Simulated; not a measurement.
Timings for Be2F3: PBE, HSE06 and more

Be2F3 has 5 atoms, and is taken here as neutral and with spin multiplicity 2. A run at the HSE06-D4/def2-TZVP level (131 basis functions) needed 1.7 s, on 4 threads of an Arm Neoverse V1, building on an earlier run. Every run below took under ten seconds.

Neighbour distances: Be–F 1.60 to 1.61 Å, Be–Be 1.86 Å. Single points, run with an electronic-structure code. Settings: def2-TZVP (131 functions); unrestricted; no search from other starts; started from an earlier run. Each one ran with 4 threads of an Arm Neoverse V1.

Method      Energy (hartree)  Wall time  Notes
PBE-D4      −328.98031        1.4 s      also forces
r²SCAN-D4   −329.18609        3.1 s
HSE06-D4    −328.96688        1.7 s
PBE0-D4     −328.98116        1.5 s
r²SCAN0-D4  −329.13945        3.1 s

No ratio to PBE-D4 is drawn for the higher levels, since the runs differ in settings.

The HSE06-D4 run was launched with:
    dft run in.yaml --threads 4 --pin off --events-out ev --progress --plain --max-ram 3916MiB

Times are wall-clock times, each measured once on a host shared with other jobs, which makes it rough. The program was a development build of December 2026, and later builds may differ in speed. The results hold for the settings shown, and need not be converged.
